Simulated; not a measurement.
# How long does CCSD(T) take for C3H3NS?

C3H3NS (SMILES C=C(S)C#N) has 8 atoms, and is taken here as neutral and with spin multiplicity 1. A run at the CCSD(T)/def2-SVP level (89 basis functions) took 4.2 s, on 2 threads of an AMD EPYC 7R43 (Zen 3). Every run below took under ten seconds.

Neighbour distances include: C–S 1.79 Å, C–N 1.17 Å, C–C 1.36 to 1.43 Å, S–H 1.36 Å. Single points, run with an electronic-structure code. Each one ran with 2 threads of an AMD EPYC 7R43 (Zen 3).

| Method | Basis | Energy (hartree) | Correlation energy (hartree) | Wall time | Notes |
| --- | --- | --- | --- | --- | --- |
| MP2 | def2-TZVPP (208 functions) | −568.19569 | −0.83422 | 4.2 s | 9 frozen orbitals |
| CCSD(T) | def2-SVP (89 functions) | −567.77024 | −0.74181 | 4.2 s | 9 frozen orbitals |

No ratio is drawn from the two times, since the runs differ in settings.

Another geometry was used too. Neighbour distances include: C–S 1.78 Å, C–N 1.15 Å, C–C 1.33 to 1.41 Å, S–H 1.33 Å. Single point, computed with an electronic-structure code. Settings: def2-SVP (89 functions); no search from other starts. r²SCAN-D4 took 1.4 s on 2 threads of an AMD EPYC 7R43 (Zen 3). Result: energy −568.63632 hartree, HOMO–LUMO gap 3.97 eV.

The CCSD(T)/def2-SVP run was launched with `dft run input.yaml --threads 2 --pin off --max-ram 5220MiB --events-out events.jsonl --progress --plain --runs-dir runs`.

Times are wall-clock times, each measured once on a shared host, where other jobs can slow it. The times of the program are those of a development build of December 2026. Unless noted, its times include a search for a lower state from other starts. Results belong to these settings; their convergence is not shown here.
